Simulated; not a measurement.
# Timings for C6H18N3Zr: PBE, CCSD(T) and more

C6H18N3Zr has 28 atoms, and is taken here as neutral and with spin multiplicity 2. A run at the CCSD(T)/def2-SVP level (238 basis functions) needed 25 s, on one NVIDIA H100 GPU and 4 threads of an AMD EPYC 7R13 (Zen 3). Every run below took under a minute.

Neighbour distances: Zr–N 2.05 Å, Zr–C 3.04 to 3.13 Å, C–N 1.44 Å, C–H 1.10 to 1.11 Å. Single points, computed with an electronic-structure code. Settings: unrestricted; core potential. Each run used one NVIDIA H100 GPU and 4 threads of an AMD EPYC 7R13 (Zen 3).

| Method | Basis | Energy (hartree) | Dipole (D) | Wall time | Notes |
| --- | --- | --- | --- | --- | --- |
| LDA | def2-TZVPP | −447.26506 | 0.08 | 3.6 s | also forces |
| PBE-D4 | def2-TZVPP | −450.48180 | 0.09 | 3.9 s | also forces |
| B97M-V | def2-TZVPP | −450.96746 | 0.06 | 6.8 s | also forces |
| r²SCAN-D4 | def2-TZVPP | −450.76911 | 0.07 | 4.9 s | also forces |
| B3LYP-D4 | def2-TZVPP | −451.05432 | 0.06 | 4.4 s | also forces |
| PBE0-D4 | def2-TZVPP | −450.49969 | 0.08 | 4.6 s | also forces |
| ωB97M-V | def2-TZVPP | −450.67921 | 0.04 | 8.6 s | also forces |
| B2PLYP | def2-TZVPP | −450.53001 | – | 6.2 s |  |
| MP2 | def2-TZVPP | −449.79821 | – | 3.6 s |  |
| CCSD(T) | def2-SVP (238 functions) | −449.08872 | – | 25 s |  |

No ratio to PBE-D4/def2-TZVPP is drawn for the higher levels, because of different settings or searches for a lower state.

Each time is the wall time of a single run on a host shared with other jobs, which makes it rough. Other jobs may have used the GPU too. The times of the program are those of a development build of December 2026. Unless noted, its times include a search for a lower state from other starts. Results belong to these settings; their convergence is not shown here.
